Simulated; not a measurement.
# The cost of calculations on C2H6AlBr

C2H6AlBr has 10 atoms, and is taken here with a charge of −1 and with spin multiplicity 2. A run at the PBE0/def2-TZVPD level (228 basis functions) finished in 15 s, on 2 threads of an Arm Neoverse V1. Every run below took under a minute.

Neighbour distances: Al–Br 2.28 Å, Al–C 1.95 Å, C–H 1.10 Å. Single point, computed with an electronic-structure code. Settings: def2-TZVPD (228 functions); unrestricted; no search from other starts. PBE0 took 15 s on 2 threads of an Arm Neoverse V1. Result: energy −2896.00512 hartree.

Another geometry was used too. Neighbour distances: Al–Br 2.30 Å, Al–C 1.85 to 1.98 Å, C–H 1.05 to 1.18 Å. The geometry need not be a minimum. Single point with forces, computed with an electronic-structure code. Settings: 6-31G* (90 functions); unrestricted. r²SCAN took 5.5 s on 4 threads of an Arm Neoverse V1. Result: energy −2896.01888 hartree.

The PBE0/def2-TZVPD run was launched with `dft run input.yaml --threads 2 --pin off --max-ram 4350MiB --events-out events.jsonl --progress --plain --runs-dir runs`.

Times are wall-clock times, each measured once on a host shared with other jobs, which makes it rough. The program was a development build of December 2026, and later builds may differ in speed. Unless noted, its times include a search for a lower state from other starts. Results belong to these settings; their convergence is not shown here.
